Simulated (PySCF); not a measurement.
The cost of calculations on C7H6O4Se

C7H6O4Se (SMILES COC(=O)c1ccc(=O)oc1[SeH]) has 18 atoms, and is taken here as neutral and with spin multiplicity 1. An NMR calculation at the PBE0/6-31G* level (198 basis functions) needed 42 s in PySCF, on 1 thread of an Arm Neoverse V1.

Neighbour distances include: C–Se 1.87 Å, C–O 1.20 to 1.42 Å, C–C 1.35 to 1.47 Å, Se–H 1.46 Å. NMR calculations, computed with PySCF 2.14.0 (with in-house routines). Settings: 6-31G* (198 functions); density fitting. Each run used 1 thread of an Arm Neoverse V1.

Method   Mean C shielding (ppm)  Mean H shielding (ppm)  HOMO–LUMO gap (eV)  Wall time
PBE0     71.1                    27.46                   4.91                42 s
ωB97X-D  70.6                    27.57                   8.31                62 s

Each time is the wall time of a single run on a shared host, where other jobs can slow it. Results belong to these settings; their convergence is not shown here.
